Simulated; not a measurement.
# Timings for Cu5H6: PBE, PBE0 and more

Cu5H6 has 11 atoms, and is taken here with a charge of −1 and with spin multiplicity 3, which need not be its ground state. A run at the PBE0-D4/def2-SVP level (185 basis functions) took 39 s, on 4 threads of an Intel Xeon Platinum 8488C (Sapphire Rapids). Every run below took under five minutes.

Neighbour distances: Cu–Cu 2.33 to 2.87 Å, Cu–H 1.60 to 1.89 Å. Single points, run with an electronic-structure code. Settings: def2-SVP (185 functions); unrestricted; no search from other starts. Each run used 4 threads of an Intel Xeon Platinum 8488C (Sapphire Rapids).

| Method | Energy (hartree) | Wall time | Notes |
| --- | --- | --- | --- |
| PBE-D4 | −8203.87206 | 14 s | started from an earlier run |
| PBE0-D4 | −8203.85684 | 39 s |  |
| r²SCANh-D4 | −8204.94912 | 62 s | started from an earlier run |

No ratio to PBE-D4 is drawn for PBE0-D4 or r²SCANh-D4, because of different settings or a start from an earlier run. The highest filled level lies above zero in at least one run, where the extra charge is then held only by the finite basis.

The PBE0-D4 run was launched with `dft run in.yaml --threads 4 --pin off --events-out ev --progress --plain --max-ram 4787MiB`.

Times are wall-clock times, each measured once on a shared host, where other jobs can slow it. The times of the program are those of a development build of December 2026. The results hold for the settings shown, and need not be converged.
